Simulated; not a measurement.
# CH6BO at 2 levels of theory: results, times and hardware

CH6BO (SMILES C[BH2-]O) has 9 atoms, and is taken here with a charge of −1 and with spin multiplicity 3, which need not be its ground state. A run at the PBE0/def2-TZVPD level (168 basis functions) needed 20 s, on 2 threads of an Arm Neoverse V1. Every run below took under a minute.

Neighbour distances include: B–O 1.50 Å, B–C 1.64 Å, O–H 0.96 Å, C–H 1.11 Å. Single point, computed with an electronic-structure code. Settings: def2-TZVPD (168 functions); unrestricted. PBE0 took 20 s on 2 threads of an Arm Neoverse V1. Result: energy −141.57924 hartree.

Another geometry was used too. Neighbour distances include: B–O 1.51 Å, B–C 1.66 Å, O–H 0.96 Å, C–H 1.09 to 1.10 Å. Single point, run with an electronic-structure code. Settings: def2-SVPD (111 functions); unrestricted; no search from other starts. r²SCAN-D4 took 3.3 s on 2 threads of an Arm Neoverse V1. Result: energy −141.49890 hartree.

The PBE0/def2-TZVPD run was launched with `dft run input.yaml --threads 2 --pin off --max-ram 4350MiB --events-out events.jsonl --progress --plain --runs-dir runs`.

Each time is the wall time of a single run on a host shared with other jobs, which makes it rough. The times of the program are those of a development build of December 2026. Unless noted, its times include a search for a lower state from other starts. The results hold for the settings shown, and need not be converged.
